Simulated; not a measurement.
# The cost of calculations on SrSnSe3

The system is a crystal of composition SrSnSe3. A relaxation of cell and atoms at the r²SCAN+rVV10 level (10 atoms, 4×4×4 k mesh) finished in 3.3 min, on 4 threads of an Arm Neoverse V1.

Starting cell: 10 atoms, space group R3c, edges of 7.376 Å, angles of 59.8°, 28.22 Å³ per atom. Relaxation of cell and atoms, computed with an electronic-structure code. Settings: plane waves to 500 eV with PAW; a 4×4×4 k mesh; no spin polarisation. r²SCAN+rVV10 took 3.3 min on 4 threads of an Arm Neoverse V1. Result: relaxed volume 28.38 Å³/atom, gap 0.68 eV.

Starting cell: 10 atoms, space group R3c, edges of 7.777 Å, angles of 58.7°, 32.29 Å³ per atom. Relaxation of cell and atoms, computed with an electronic-structure code. Settings: plane waves to 420 eV with PAW; a 4×4×4 k mesh; no spin polarisation. PBEsol took 71 s on 4 threads of an Arm Neoverse V1. Result: relaxed volume 28.22 Å³/atom, gap 0.63 eV.

The r²SCAN+rVV10 run was launched with `dft run input.yaml --threads 4 --pin off --max-ram 4608MiB --backend cpu --events-out ev --progress --plain --runs-dir out`.

Each time is the wall time of a single run on a shared host, where other jobs can slow it. The times of the program are those of a development build of December 2026. Gaps are read on the k mesh, which can miss the band edges. The results hold for the settings shown, and need not be converged.
